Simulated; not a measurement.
What r²SCAN and CCSD(T) cost for Ge2H3Br

Ge2H3Br (SMILES [GeH-]1[GeH2][Br+]1) has 6 atoms, and is taken here as neutral and with spin multiplicity 1. A run at the CCSD(T)/def2-TZVP level (162 basis functions) took 59 s, on 2 threads of an Intel Xeon Platinum 8259CL (Cascade Lake).

Neighbour distances: Ge–Br 2.49 to 2.74 Å, Ge–Ge 2.50 Å, Ge–H 1.55 to 1.60 Å. Single points, computed with an electronic-structure code. Each run used 2 threads of an Intel Xeon Platinum 8259CL (Cascade Lake).

Method   Basis                       Energy (hartree)  Correlation energy (hartree)  HOMO–LUMO gap (eV)  Dipole (D)  Wall time  Notes
PBE0     def2-TZVPD (192 functions)  −6729.16220       –                             4.83                1.68        9.0 s      also forces
CCSD(T)  def2-TZVP (162 functions)   −6725.71883       −0.80914                      –                   –           59 s       27 frozen orbitals

No cost ratio is given, since the runs differ in settings.

Another geometry was used too. Neighbour distances: Ge–Br 2.50 to 2.57 Å, Ge–Ge 2.53 Å, Ge–H 1.56 to 1.64 Å. Single point, run with an electronic-structure code. Settings: def2-SVP (111 functions); no search from other starts. r²SCAN-D4 took 2.2 s on 2 threads of an Intel Xeon Platinum 8259CL (Cascade Lake). Result: energy −6729.12110 hartree, HOMO–LUMO gap 3.34 eV.

The CCSD(T)/def2-TZVP run was launched with:
    dft run input.yaml --threads 2 --pin off --max-ram 4350MiB --events-out events.jsonl --progress --plain --runs-dir runs

Times are wall-clock times, each measured once on a host shared with other jobs, which makes it rough. The program was a development build of December 2026, and later builds may differ in speed. Unless noted, its times include a search for a lower state from other starts. Results belong to these settings; their convergence is not shown here.
